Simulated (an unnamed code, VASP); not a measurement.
# K6Mg8Si2F24 at 3 levels of theory: results, times and hardware

The system is a supercell of composition K6Mg8Si2F24. A run at the HSE06 level (40 atoms, 1×1×1 shifted k mesh) needed 47 min in VASP, with 4 MPI ranks on an Intel Xeon Platinum 8488C (Sapphire Rapids).

Cell: 40 atoms, edges of 7.983 Å, angles of 90°, 12.72 Å³ per atom. Single points with forces, stress and fields on a grid, run with VASP 6.6.1. Settings: plane waves to 520 eV with PAW (F, K_sv, Mg, Si); a 1×1×1 shifted k mesh; no spin polarisation; symmetry off.
- PBEsol: 7.7 min with 1 MPI rank on an Intel Xeon Platinum 8488C (Sapphire Rapids); gap 2.04 eV, pressure 1.0 GPa, largest force 0.046 eV/Å
- r²SCAN: 25 min with 1 MPI rank on an Intel Xeon Platinum 8488C (Sapphire Rapids); gap 2.51 eV, pressure 0.3 GPa, largest force 0.167 eV/Å
- HSE06 (PRECFOCK = Fast): 47 min with 4 MPI ranks on an Intel Xeon Platinum 8488C (Sapphire Rapids); gap 3.27 eV, pressure 2.0 GPa, largest force 0.260 eV/Å

No ratio to PBEsol is drawn for r²SCAN or HSE06, since the runs differ in hardware or settings. The gap is 1.23 eV wider with HSE06 than with PBEsol. The times of r²SCAN and HSE06 include a first step with PBE, which took 6.9 min and 85 s. A busy host probably lengthened the runs of PBEsol and r²SCAN.

The cell is the same as above. Single points with forces, populations and analysis of states, run with the unnamed code. Settings: a 1×1×1 shifted k mesh; no spin polarisation; symmetry off. Hardware for each run: one NVIDIA GB300 GPU and 8 threads of an Arm Neoverse V2.
- r²SCAN (plane waves to 500 eV with PAW): gap 2.50 eV, largest force 0.182 eV/Å
- HSE06 (plane waves to 420 eV with PAW): gap 3.29 eV, largest force 0.257 eV/Å

Each step of the HSE06 (VASP) run was launched with `mpirun -np 4 vasp_std > vasp.out`.

Times are wall-clock times, each measured once on a shared host, where other jobs can slow it. The unnamed code was a development build of December 2026. Gaps lie between the cell's highest filled and lowest empty level on the k mesh. The 1×1×1 mesh is coarse, and a denser one would cost more. The results hold for the settings shown, and need not be converged.
